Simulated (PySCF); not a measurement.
C10H9F3 at 2 levels of theory: results, times and hardware

C10H9F3 (SMILES C#CC12CCC(C=C1C(F)(F)F)C2) has 22 atoms, and is taken here as neutral and with spin multiplicity 1. An NMR calculation at the PBE0/pcSseg-1 level (266 basis functions) took 26 s in PySCF, on 2 threads of an AMD EPYC 9R45 (Zen 5). Every run below took under a minute.

Neighbour distances: C–F 1.34 Å, C–C 1.21 to 1.57 Å, C–H 1.07 to 1.10 Å. NMR calculations, computed with PySCF 2.14.0 (with in-house routines). Settings: pcSseg-1 (266 functions); density fitting. Each one ran with 2 threads of an AMD EPYC 9R45 (Zen 5).

Method  Mean C shielding (ppm)  Mean H shielding (ppm)  HOMO–LUMO gap (eV)  Wall time  Notes
PBE0    104.0                   28.93                   7.00                26 s       also field gradients
WP04    91.9                    29.28                   5.90                24 s

No cost ratio is given, since the runs differ in settings.

Times are wall-clock times, each measured once on a shared host, where other jobs can slow it. The results hold for the settings shown, and need not be converged.
